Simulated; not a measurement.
Na4NI at 2 levels of theory: results, times and hardware

The system is a crystal of composition Na4NI. A run at the r²SCAN level (6 atoms, 12×12×12 k mesh) needed 42 s, on 1 thread of an AMD EPYC 9R45 (Zen 5). Every run below took under five minutes.

Cell: 6 atoms, space group R-3m, edges of 8.859 Å, angles of 29.6°, 25.00 Å³ per atom. Single points with forces and stress, computed with an electronic-structure code. Settings: a 12×12×12 k mesh; no spin polarisation. Each one ran with 1 thread of an AMD EPYC 9R45 (Zen 5).

Method  Basis        Gap (eV)  Pressure (GPa)  Largest force (eV/Å)  Wall time  Notes
PBE     PAW, 420 eV  none      0.0             0.006                 2.1 min    also bands on a path, DOS, Bader charges, populations and fields on a grid
r²SCAN  PAW, 500 eV  0.19      −0.9            0.041                 42 s

No ratio is drawn from the two times, since the runs differ in settings.

The r²SCAN run was launched with:
    dft run input.yaml --threads 1 --pin off --max-ram 2560MiB --backend cpu --events-out ev --progress --plain --runs-dir out

Each time is the wall time of a single run on a host shared with other jobs, which makes it rough. The times of the program are those of a development build of December 2026. Gaps are read on the k mesh, which can miss the band edges. The results hold for the settings shown, and need not be converged.
